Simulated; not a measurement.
# GaGeSiH4Cl: results and run times by method

GaGeSiH4Cl has 8 atoms, and is taken here as neutral and with spin multiplicity 1. A run at the r²SCAN-D4/def2-SVP level (120 basis functions) needed 2.4 s, on 2 threads of an Intel Xeon Platinum 8259CL (Cascade Lake). Every run below took under ten seconds.

Neighbour distances include: Ga–Ge 2.48 Å, Ge–Cl 2.40 Å, Ga–Cl 2.43 Å, Ga–Si 2.51 Å. Single points, run with an electronic-structure code. Each one ran with 2 threads of an Intel Xeon Platinum 8259CL (Cascade Lake).

| Method | Basis | Energy (hartree) | HOMO–LUMO gap (eV) | Wall time | Notes |
| --- | --- | --- | --- | --- | --- |
| r²SCAN-D4 | def2-SVP (120 functions) | −4753.17615 | 3.26 | 2.4 s | no search from other starts |
| HF | STO-3G (58 functions) | −4695.15147 | – | 2.0 s |  |

No cost ratio is given, since the runs differ in settings.

The r²SCAN-D4/def2-SVP run was launched with `dft run input.yaml --threads 2 --pin off --max-ram 4350MiB --events-out events.jsonl --progress --plain --runs-dir runs`.

Times are wall-clock times, each measured once on a shared host, where other jobs can slow it. The program was a development build of December 2026, and later builds may differ in speed. Unless noted, its times include a search for a lower state from other starts. Results belong to these settings; their convergence is not shown here.
